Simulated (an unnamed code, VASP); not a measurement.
# Ba2YCrO6 at 2 levels of theory: results, times and hardware

The system is a crystal of composition Ba2YCrO6. A relaxation of cell and atoms at the r²SCAN level (10 atoms, 5×5×5 k mesh) took 30 min in the unnamed code, on 2 threads of an Arm Neoverse V1, building on an earlier run.

Starting cell: 10 atoms, space group Fm-3m, edges of 5.792 Å, angles of 60°, 13.74 Å³ per atom. Relaxation of cell and atoms, run with the unnamed code. Further output: DOS, Bader charges, populations and fields on a grid. Settings: plane waves to 500 eV with PAW; a 5×5×5 k mesh; spin-polarised; symmetry off; started from an earlier run. r²SCAN took 30 min on 2 threads of an Arm Neoverse V1. Result: relaxed volume 13.89 Å³/atom, gap 0.27 eV, net moment 1.00 μB.

Starting cell: 10 atoms, space group Fm-3m, edges of 5.804 Å, angles of 60°, 13.82 Å³ per atom. Relaxation of the atoms, run with VASP 6.6.1. Further output: populations. Settings: plane waves to 520 eV with PAW (Ba_sv, Cr_pv, O, Y_sv); a 5×5×5 k mesh; spin-polarised; PBE. Result: no gap, net moment 1.00 μB.

The r²SCAN run was launched with `dft run input.yaml --threads 2 --pin off --max-ram 4096MiB --backend cpu --events-out ev --progress --plain --runs-dir out`.

Each time is the wall time of a single run on a host shared with other jobs, which makes it rough. The unnamed code was a development build of December 2026, and later builds may differ in speed. Gaps are read on the k mesh, which can miss the band edges. The results hold for the settings shown, and need not be converged.
